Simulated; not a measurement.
# What PBE and r²SCAN cost for HgIn2Se4

The system is a crystal of composition HgIn2Se4. A relaxation of the atoms at the r²SCAN level (7 atoms, 5×5×5 k mesh) took 3.3 min, on 2 threads of an Arm Neoverse V1, building on an earlier run.

Starting cell: 7 atoms, space group I-4, edges of 5.799, 5.799 and 7.215 Å, angles of 66.3°, 66.3° and 90°, 28.52 Å³ per atom. Relaxation of the atoms, run with an electronic-structure code. Further output: DOS, Bader charges, populations and fields on a grid. Settings: plane waves to 500 eV with PAW; a 5×5×5 k mesh; no spin polarisation; started from an earlier run. r²SCAN took 3.3 min on 2 threads of an Arm Neoverse V1. Result: gap 1.01 eV.

Starting cell: 7 atoms, space group I-4, edges of 7.201 Å, angles of 131.3°, 131.3° and 71.3°, 29.47 Å³ per atom. Relaxation of cell and atoms, computed with an electronic-structure code. Settings: plane waves to 420 eV with PAW; a 6×6×6 k mesh; no spin polarisation. PBE took 4.5 min on 1 thread of an Arm Neoverse V1. Result: relaxed volume 30.44 Å³/atom, gap 0.63 eV.

The r²SCAN run was launched with `dft run input.yaml --threads 2 --pin off --max-ram 3584MiB --backend cpu --events-out ev --progress --plain --runs-dir out`.

Times are wall-clock times, each measured once on a host shared with other jobs, which makes it rough. The program was a development build of December 2026, and later builds may differ in speed. Gaps are read on the k mesh, which can miss the band edges. The results hold for the settings shown, and need not be converged.
